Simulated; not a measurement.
# The cost of calculations on CH3AlClFO

CH3AlClFO has 8 atoms, and is taken here with a charge of +1 and with spin multiplicity 2. A run at the B3LYP/6-31G* level (89 basis functions) finished in 66 s, on 1 thread of an Arm Neoverse V2.

Neighbour distances include: Al–Cl 2.08 Å, Al–F 1.63 Å, Al–O 1.66 Å, C–O 1.40 Å. Single points, run with an electronic-structure code. Settings: unrestricted. Each one ran with 1 thread of an Arm Neoverse V2.

| Method | Basis | Energy (hartree) | Wall time |
| --- | --- | --- | --- |
| HF | 3-21G (59 functions) | −910.46825 | 3.9 s |
| B3LYP | 6-31G* (89 functions) | −917.39163 | 66 s |

No ratio is drawn from the two times, since the runs differ in settings.

The B3LYP/6-31G* run was launched with `dft run job.yaml --threads 1 --pin off --max-ram 2610MiB --events-out events.jsonl --progress --plain --runs-dir runs`.

Times are wall-clock times, each measured once on a host shared with other jobs, which makes it rough. The program was a development build of December 2026, and later builds may differ in speed. Unless noted, its times include a search for a lower state from other starts. Results belong to these settings; their convergence is not shown here.
